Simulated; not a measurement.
# What HF and r²SCAN cost for CH5KOSi

CH5KOSi has 9 atoms, and is taken here as neutral and with spin multiplicity 1. A run at the r²SCAN-D4/def2-SVP level (95 basis functions) took 2.2 s, on 2 threads of an Arm Neoverse V1. Every run below took under ten seconds.

Neighbour distances include: K–Si 2.94 Å, K–O 2.26 Å, Si–O 1.54 Å, Si–C 1.89 Å. Single points, computed with an electronic-structure code. Each run used 2 threads of an Arm Neoverse V1.

| Method | Basis | Energy (hartree) | Wall time | Notes |
| --- | --- | --- | --- | --- |
| r²SCAN-D4 | def2-SVP (95 functions) | −1005.41190 | 2.2 s | no search from other starts |
| HF | STO-3G (37 functions) | −992.76070 | 0.16 s |  |

No ratio is drawn from the two times, since the runs differ in settings.

The r²SCAN-D4/def2-SVP run was launched with `dft run input.yaml --threads 2 --pin off --max-ram 4350MiB --events-out events.jsonl --progress --plain --runs-dir runs`.

Times are wall-clock times, each measured once on a shared host, where other jobs can slow it. The program was a development build of December 2026, and later builds may differ in speed. Unless noted, its times include a search for a lower state from other starts. Results belong to these settings; their convergence is not shown here.
